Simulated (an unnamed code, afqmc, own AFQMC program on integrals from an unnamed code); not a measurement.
How long does AFQMC/CISD take for ZnNHCl?

ZnNHCl has 4 atoms, and is taken here as neutral and with spin multiplicity 2. A run at the AFQMC/CISD/def2-TZVP level (122 basis functions) took 5.9 min in afqmc, on one NVIDIA H100 GPU and 2 threads of an AMD EPYC 7R13 (Zen 3), building on an earlier run.

Neighbour distances: Zn–Cl 2.11 Å, Zn–N 1.86 Å, N–H 1.03 Å. Single points, computed with the unnamed code. Settings: unrestricted.

Method   Basis                       Energy (hartree)  Correlation energy (hartree)  Hardware                                           Notes
PBE      def2-TZVP (122 functions)   −2294.45424       –                             1 thread, AMD EPYC 7R13 (Zen 3)
r²SCAN   def2-TZVP (122 functions)   −2294.90372       –                             1 thread, AMD EPYC 7R13 (Zen 3)
B3LYP    def2-TZVP (122 functions)   −2295.04071       –                             1 thread, AMD EPYC 7R13 (Zen 3)
PBE0     def2-TZVP (122 functions)   −2294.51034       –                             1 thread, AMD EPYC 7R13 (Zen 3)
ωB97M-V  def2-TZVP (122 functions)   −2294.83418       –                             1 thread, AMD EPYC 7R13 (Zen 3)
B2PLYP   def2-TZVP (122 functions)   −2294.49733       –                             1 thread, AMD EPYC 7R13 (Zen 3)                    15 frozen orbitals
CCSD(T)  def2-TZVPP (151 functions)  −2293.25660       −0.87047                      1 × NVIDIA H100 + 1 thread, AMD EPYC 7R13 (Zen 3)  15 frozen orbitals
CCSD(T)  def2-QZVPP (257 functions)  −2293.38450       −0.94000                      1 × NVIDIA H100 + 1 thread, AMD EPYC 7R13 (Zen 3)  15 frozen orbitals

No ratio to PBE/def2-TZVP is drawn for the higher levels, because of different hardware or settings or searches for a lower state.

The geometry is the same as above. Single point, run with afqmc (an in-house AFQMC program). Settings: def2-TZVP (122 functions); unrestricted; 25 correlated electrons; integrals made beforehand. AFQMC/CISD (phaseless, with the CISD trial state; statistical error 0.55 millihartree; time includes a release of the constraint) took 5.9 min on one NVIDIA H100 GPU and 2 threads of an AMD EPYC 7R13 (Zen 3). Result: energy −2293.17467 hartree.

Neighbour distances at the start: Zn–Cl 1.43 Å, Zn–N 1.80 Å, N–H 1.00 Å. Geometry optimisation, computed with the unnamed code. Settings: def2-SVP (68 functions); unrestricted; PBE0 on one NVIDIA H100 GPU and 1 thread of an AMD EPYC 7R13 (Zen 3). Result: energy −2294.02111 hartree, dipole 1.98 D.

The AFQMC/CISD/def2-TZVP run was launched with:
    afqmc ham --method phaseless --trial cisd --walkers 900 --populations 20 --least-time 60 --time-step 0.005 --steps-per-block 50 --equilibration-blocks 40 --max-blocks 4000 --target-error 0.0003 --factor-cut 1e-05 --start spin_pure --seed 5466 --release-times 0.21,0.42,0.63,0.9 --release-step 0.03 --release-every 5 --taylor-order 6

Times are wall-clock times, each measured once on a shared host, where other jobs can slow it. Other jobs may have used the GPU too. Results belong to these settings; their convergence is not shown here.
